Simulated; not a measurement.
Mg32S33: results and run times by method

The system is a supercell of composition Mg32S33 with a charge of −1 per cell. A run at the HSE06 level (65 atoms, 1×1×1 shifted k mesh) needed 74 s, on one NVIDIA H100 GPU and 4 threads of an AMD EPYC 7R13 (Zen 3). Every run below took under five minutes.

Cell: 65 atoms, edges of 11.303 Å, angles of 90°, 22.22 Å³ per atom. Single point with forces, populations and analysis of states, computed with an electronic-structure code. Settings: plane waves to 420 eV with PAW; a 1×1×1 shifted k mesh; spin-polarised; symmetry off. HSE06 took 74 s on one NVIDIA H100 GPU and 4 threads of an AMD EPYC 7R13 (Zen 3). Result: largest force 0.078 eV/Å.

At one k point in this cell, the results of HSE06 may be off.

Starting cell: 65 atoms, edges of 11.303 Å, angles of 90°, 22.22 Å³ per atom. Its atoms' positions may differ from those above. Relaxation of the atoms, computed with an electronic-structure code. Further output: populations. Settings: plane waves to 420 eV with PAW; a 1×1×1 shifted k mesh; spin-polarised; symmetry off. PBEsol took 28 s on one NVIDIA H100 GPU and 4 threads of an AMD EPYC 7R13 (Zen 3). Result: gap 0.58 eV, net moment 1.00 μB.

The HSE06 run was launched with:
    dft run in.yaml --threads 4 --pin off --max-ram 42750MiB --runs-dir r --events-out ev --progress --plain --backend cuda --devices 0, --max-vram 37GiB

Each time is the wall time of a single run on a shared host, where other jobs can slow it. Other jobs may have used the GPU too. The program was a development build of December 2026, and later builds may differ in speed. With spin, its times can include a search for a lower state. Gaps lie between the cell's highest filled and lowest empty level on the k mesh. The results hold for the settings shown, and need not be converged.
